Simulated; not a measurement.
# Timings for InCl2: PBE and r²SCAN

The system is a periodic cell of composition InCl2. A run at the r²SCAN level (24 atoms, 5×4×4 k mesh) needed 3.7 min, on 2 threads of an Arm Neoverse V2. Every run below took under five minutes.

Cell: 24 atoms, space group Pnna, edges of 7.710, 9.921 and 9.943 Å, angles of 90°, 31.69 Å³ per atom. Single points with forces and stress, computed with an electronic-structure code. Settings: no spin polarisation.

| Method | Basis | k mesh | Gap (eV) | Pressure (GPa) | Largest force (eV/Å) | Wall time | Hardware | Notes |
| --- | --- | --- | --- | --- | --- | --- | --- | --- |
| PBE | PAW, 420 eV | 4×2×2 | 2.74 | 1.2 | 0.168 | 20 s | 4 threads, Intel Xeon Platinum 8488C (Sapphire Rapids) |  |
| r²SCAN | PAW, 500 eV | 5×4×4 | 3.08 | 0.0 | 0.017 | 3.7 min | 2 threads, Arm Neoverse V2 | also populations and field gradients |

No ratio is drawn from the two times, since the runs differ in hardware and settings.

The r²SCAN run was launched with `dft run input.yaml --threads 2 --pin off --max-ram 5120MiB --backend cpu --events-out ev --progress --plain --runs-dir out`.

Each time is the wall time of a single run on a host shared with other jobs, which makes it rough. The program was a development build of December 2026, and later builds may differ in speed. Gaps are read on the k mesh, which can miss the band edges. Results belong to these settings; their convergence is not shown here.
